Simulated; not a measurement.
# C5H3BrO2: results and run times by method

C5H3BrO2 (SMILES O=C(Br)c1ccoc1) has 11 atoms, and is taken here as neutral and with spin multiplicity 1. A run at the CCSD(T)/def2-SVP level (145 basis functions) needed 36 s, on 4 threads of an Arm Neoverse V2.

Neighbour distances: C–Br 2.01 Å, C–O 1.20 to 1.37 Å, C–C 1.37 to 1.46 Å, C–H 1.09 Å. Single points, computed with an electronic-structure code. Each run used 4 threads of an Arm Neoverse V2.

| Method | Basis | Energy (hartree) | Correlation energy (hartree) | Wall time | Notes |
| --- | --- | --- | --- | --- | --- |
| MP2 | def2-TZVPP (307 functions) | −2914.84349 | −1.51834 | 8.4 s | 16 frozen orbitals |
| CCSD(T) | def2-SVP (145 functions) | −2913.92785 | −1.31311 | 36 s | 16 frozen orbitals |

No cost ratio is given, since the runs differ in settings.

Another geometry was used too. Neighbour distances: C–Br 1.98 Å, C–O 1.19 to 1.35 Å, C–C 1.36 to 1.44 Å, C–H 1.07 Å. Single point, computed with an electronic-structure code. Settings: def2-SVP (145 functions); no search from other starts. r²SCAN-D4 took 1.7 s on 4 threads of an Arm Neoverse V2. Result: energy −2916.16970 hartree.

The CCSD(T)/def2-SVP run was launched with `dft run input.yaml --threads 4 --pin off --max-ram 7830MiB --events-out events.jsonl --progress --plain --runs-dir runs`.

Each time is the wall time of a single run on a host shared with other jobs, which makes it rough. The times of the program are those of a development build of December 2026. Unless noted, its times include a search for a lower state from other starts. The results hold for the settings shown, and need not be converged.
